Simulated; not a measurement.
# The cost of calculations on C2HBrCl2

C2HBrCl2 (SMILES ClC(Cl)=CBr) has 6 atoms, and is taken here as neutral and with spin multiplicity 1. A run at the CCSD(T)/def2-TZVPP level (208 basis functions) finished in 1.8 min, on 4 threads of an Arm Neoverse V2. Every run below took under five minutes.

Neighbour distances: C–Br 1.86 Å, C–Cl 1.70 to 1.72 Å, C–C 1.33 Å, C–H 1.08 Å. Single points, run with an electronic-structure code. Each run used 4 threads of an Arm Neoverse V2.

| Method | Basis | Energy (hartree) | Correlation energy (hartree) | HOMO–LUMO gap (eV) | Dipole (D) | Wall time | Notes |
| --- | --- | --- | --- | --- | --- | --- | --- |
| LDA | def2-TZVPP (208 functions) | −3564.17280 | – | 4.29 | – | 1.1 s |  |
| revPBE-D4 | def2-TZVPP (208 functions) | −3571.01015 | – | 4.37 | – | 1.9 s |  |
| B97M-V | def2-TZVPP (208 functions) | −3570.69568 | – | 4.88 | – | 8.0 s |  |
| r²SCAN-D4 | def2-TZVPP (208 functions) | −3571.27643 | – | 4.72 | 0.72 | 4.8 s | also forces |
| CAM-B3LYP-D4 | def2-TZVPP (208 functions) | −3571.50750 | – | 8.80 | – | 3.7 s |  |
| HSE06-D4 | def2-TZVPP (208 functions) | −3570.69488 | – | 5.63 | – | 3.5 s |  |
| PBE0-D4 | def2-TZVPP (208 functions) | −3570.71011 | – | 6.40 | – | 3.2 s |  |
| B2PLYP | def2-TZVPP (208 functions) | −3570.68393 | – | – | – | 5.0 s | 21 frozen orbitals |
| MP2 | def2-QZVPP (373 functions) | −3569.17055 | −1.35004 | – | – | 18 s | 21 frozen orbitals |
| RPA@PBE | def2-TZVPP (208 functions) | −3569.19780 | −1.51682 | – | – | 4.2 s | 21 frozen orbitals |
| CCSD(T) | def2-TZVPP (208 functions) | −3568.79773 | −1.05526 | – | – | 1.8 min | 21 frozen orbitals |

With matching settings and hardware, B2PLYP/def2-TZVPP took about 4.8 times as long as LDA/def2-TZVPP, RPA@PBE/def2-TZVPP about 4.0 times and CCSD(T)/def2-TZVPP about 100 times. No ratio to LDA/def2-TZVPP is drawn for r²SCAN-D4/def2-TZVPP or MP2/def2-QZVPP, since the runs differ in settings.

The CCSD(T)/def2-TZVPP run was launched with `dft run in.yaml --threads 4 --pin off --events-out ev --progress --plain --max-ram 10444MiB`.

Times are wall-clock times, each measured once on a host shared with other jobs, which makes it rough. The times of the program are those of a development build of December 2026. Unless noted, its times include a search for a lower state from other starts. Results belong to these settings; their convergence is not shown here.
